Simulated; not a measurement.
# What PBE and r²SCAN cost for BeH2I

The system is a crystal of composition BeH2I. A run at the r²SCAN level (8 atoms, 8×8×10 k mesh) took 81 s, on 1 thread of an AMD EPYC 7R43 (Zen 3).

Starting cell: 8 atoms, space group Cmcm, edges of 9.937, 9.937 and 3.303 Å, angles of 90°, 90° and 156.7°, 16.11 Å³ per atom. Relaxation of cell and atoms, computed with an electronic-structure code. Settings: plane waves to 420 eV with PAW; an 8×8×10 k mesh; no spin polarisation. PBE took 6.0 min on 1 thread of an AMD EPYC 7R43 (Zen 3). Result: relaxed volume 16.26 Å³/atom, no gap.

Another cell: 8 atoms, space group Cmcm, edges of 10.130, 10.130 and 3.303 Å, angles of 90°, 90° and 157.4°, 16.26 Å³ per atom. Single point with forces and stress, computed with an electronic-structure code. Settings: plane waves to 500 eV with PAW; an 8×8×10 k mesh; no spin polarisation. r²SCAN took 81 s on 1 thread of an AMD EPYC 7R43 (Zen 3). Result: no gap, pressure −0.2 GPa, largest force 0.125 eV/Å.

The r²SCAN run was launched with `dft run input.yaml --threads 1 --pin off --max-ram 2560MiB --backend cpu --events-out ev --progress --plain --runs-dir out`.

Times are wall-clock times, each measured once on a shared host, where other jobs can slow it. The program was a development build of December 2026, and later builds may differ in speed. The results hold for the settings shown, and need not be converged.
